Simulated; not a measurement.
Ge2SiH3Cl at 2 levels of theory: results, times and hardware

Ge2SiH3Cl (SMILES [SiH2]=[GeH][Ge][Cl]) has 7 atoms, and is taken here as neutral and with spin multiplicity 1. A run at the r²SCAN-D4/def2-SVP level (115 basis functions) needed 1.6 s, on 2 threads of an Intel Xeon 6975P-C (Granite Rapids). Every run below took under ten seconds.

Neighbour distances include: Ge–Ge 2.57 Å, Ge–Cl 2.18 Å, Ge–Si 2.29 Å, Ge–H 1.61 Å. Single points, computed with an electronic-structure code. Hardware for each run: 2 threads of an Intel Xeon 6975P-C (Granite Rapids).

Method     Basis                     Energy (hartree)  HOMO–LUMO gap (eV)  Wall time  Notes
r²SCAN-D4  def2-SVP (115 functions)  −4904.67411       1.36                1.6 s      no search from other starts
HF         STO-3G (57 functions)     −4845.37360       –                   0.40 s

No cost ratio is given, since the runs differ in settings.

The r²SCAN-D4/def2-SVP run was launched with:
    dft run input.yaml --threads 2 --pin off --max-ram 4350MiB --events-out events.jsonl --progress --plain --runs-dir runs

Each time is the wall time of a single run on a host shared with other jobs, which makes it rough. The program was a development build of December 2026, and later builds may differ in speed. Unless noted, its times include a search for a lower state from other starts. Results belong to these settings; their convergence is not shown here.
